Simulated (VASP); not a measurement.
Timings for PaB6: LDA, r²SCAN and more

The system is a crystal of composition PaB6. A run at the r²SCAN level (7 atoms, 8×8×8 k mesh) needed 13 min in VASP, with 1 MPI rank on an Intel Xeon.

Cell: 7 atoms, space group Pm-3m, edges of 4.062 Å, angles of 90°, 9.57 Å³ per atom. Single points with forces, stress and populations, computed with VASP 6.6.1. Settings: an 8×8×8 k mesh; spin-polarised.

Method  Basis                Gap (eV)  Pressure (GPa)  Largest force (eV/Å)  Net moment (μB)  Wall time  Hardware                      Notes
LDA     PAW (B, Pa), 500 eV  none      −8.0            0.124                 0.00             2.0 min    1 MPI rank, AMD EPYC (Zen 3)  also fields on a grid
PBEsol  PAW (B, Pa), 500 eV  none      −3.8            0.026                 0.00             2.3 min    1 MPI rank, AMD EPYC (Zen 3)  also fields on a grid
r²SCAN  PAW (B, Pa), 800 eV  none      0.0             0.059                 0.88             13 min     1 MPI rank, Intel Xeon

No ratio to LDA is drawn for r²SCAN, since the runs differ in hardware and settings. The time of r²SCAN includes a first step with PBE, which took 3.3 min.

Each step of the r²SCAN run was launched with:
    mpirun -np 1 vasp_std > vasp.out

Times are wall-clock times, each measured once on a host shared with other jobs, which makes it rough. Results belong to these settings; their convergence is not shown here.
